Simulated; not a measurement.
# B5Si: results and run times by method

The system is a crystal of composition B5Si. A run at the r²SCAN level (12 atoms, 8×8×8 k mesh) took 87 s, on 1 thread of an AMD EPYC 7R43 (Zen 3). Every run below took under five minutes.

Cell: 12 atoms, space group C2/m, edges of 5.252, 5.252 and 5.160 Å, angles of 118.7°, 118.7° and 69.3°, 9.01 Å³ per atom. Single points with forces and stress, run with an electronic-structure code. Settings: an 8×8×8 k mesh; no spin polarisation. Each run used 1 thread of an AMD EPYC 7R43 (Zen 3).
- PBE (plane waves to 420 eV with PAW; also bands on a path, DOS, populations and fields on a grid): 3.3 min; no gap, pressure 0.0 GPa, largest force 0.006 eV/Å
- r²SCAN (plane waves to 500 eV with PAW): 87 s; no gap, pressure −1.2 GPa, largest force 0.153 eV/Å

No cost ratio is given, since the runs differ in settings.

The r²SCAN run was launched with `dft run input.yaml --threads 1 --pin off --max-ram 2560MiB --backend cpu --events-out ev --progress --plain --runs-dir out`.

Times are wall-clock times, each measured once on a host shared with other jobs, which makes it rough. The program was a development build of December 2026, and later builds may differ in speed. The results hold for the settings shown, and need not be converged.
